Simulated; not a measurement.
Si2NH5I4 at 10 levels of theory: results, times and hardware

Si2NH5I4 has 12 atoms, and is taken here as neutral and with spin multiplicity 1. A run at the CCSD(T)/def2-SVP level (152 basis functions) needed 25 s, on 8 threads of an Intel Xeon 6975P-C (Granite Rapids). Every run below took under a minute.

Neighbour distances: Si–I 2.42 to 2.50 Å, Si–N 1.86 to 1.87 Å, Si–H 1.48 to 1.49 Å, N–H 1.03 to 1.08 Å. No bond of normal length joins Si2NH5I3 and I, which come within 2.26 Å. The geometry comes from a search for a transition state. Single points, computed with an electronic-structure code. Settings: core potential. Hardware for each run: 8 threads of an Intel Xeon 6975P-C (Granite Rapids).

Method     Basis                     Energy (hartree)  Dipole (D)  Wall time  Notes
LDA        def2-TZVPP                −1823.34928       5.37        2.0 s      also forces
PBE-D4     def2-TZVPP                −1827.38978       5.38        2.6 s      also forces
B97M-V     def2-TZVPP                −1827.55963       5.61        8.7 s      also forces
r²SCAN-D4  def2-TZVPP                −1828.17417       5.66        4.5 s      also forces
B3LYP-D4   def2-TZVPP                −1828.23745       5.81        7.4 s      also forces
PBE0-D4    def2-TZVPP                −1827.55229       5.79        7.6 s      also forces
ωB97M-V    def2-TZVPP                −1827.65186       6.09        15 s       also forces
B2PLYP     def2-TZVPP                −1826.82411       –           10 s
MP2        def2-TZVPP                −1824.53920       –           8.7 s
CCSD(T)    def2-SVP (152 functions)  −1822.68529       –           25 s

At the same numerical settings on the same kind of machine, r²SCAN-D4/def2-TZVPP took about 1.7 times as long as PBE-D4/def2-TZVPP, and ωB97M-V/def2-TZVPP about 5.7 times. No ratio to PBE-D4/def2-TZVPP is drawn for B2PLYP/def2-TZVPP, MP2/def2-TZVPP or CCSD(T)/def2-SVP, since the runs differ in settings.

The CCSD(T)/def2-SVP run was launched with:
    dft run input.yaml --threads 8 --pin off --max-ram 18432MiB --backend cpu --events-out ev --progress --plain --runs-dir out

Times are wall-clock times, each measured once on a shared host, where other jobs can slow it. The program was a development build of December 2026, and later builds may differ in speed. Unless noted, its times include a search for a lower state from other starts. The results hold for the settings shown, and need not be converged.
